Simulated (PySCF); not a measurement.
# What X3LYP and CAM-B3LYP cost for C2H10SSeSi2

C2H10SSeSi2 (SMILES C[SiH](S)[SiH](C)[SeH]) has 16 atoms, and is taken here as neutral and with spin multiplicity 1. An NMR calculation at the CAM-B3LYP/pcSseg-1 level (197 basis functions) needed 46 s in PySCF, on 1 thread of an Intel Xeon at 2.6 GHz.

Neighbour distances include: Si–Se 2.33 Å, Si–S 2.17 Å, Si–Si 2.34 Å, Si–C 1.90 Å. NMR calculations, computed with PySCF 2.14.0 (with in-house routines). Settings: pcSseg-1 (197 functions); density fitting. Hardware for each run: 1 thread of an Intel Xeon at 2.6 GHz.
- CAM-B3LYP (continuum solvent, acetone): 46 s; mean C shielding 187.6 ppm, mean H shielding 30.40 ppm, HOMO–LUMO gap 8.67 eV
- X3LYP (continuum solvent, benzene): 35 s; mean C shielding 183.9 ppm, mean H shielding 30.54 ppm, HOMO–LUMO gap 6.02 eV

No ratio is drawn from the two times, since the runs differ in settings.

Times are wall-clock times, each measured once on a shared host, where other jobs can slow it. The results hold for the settings shown, and need not be converged.
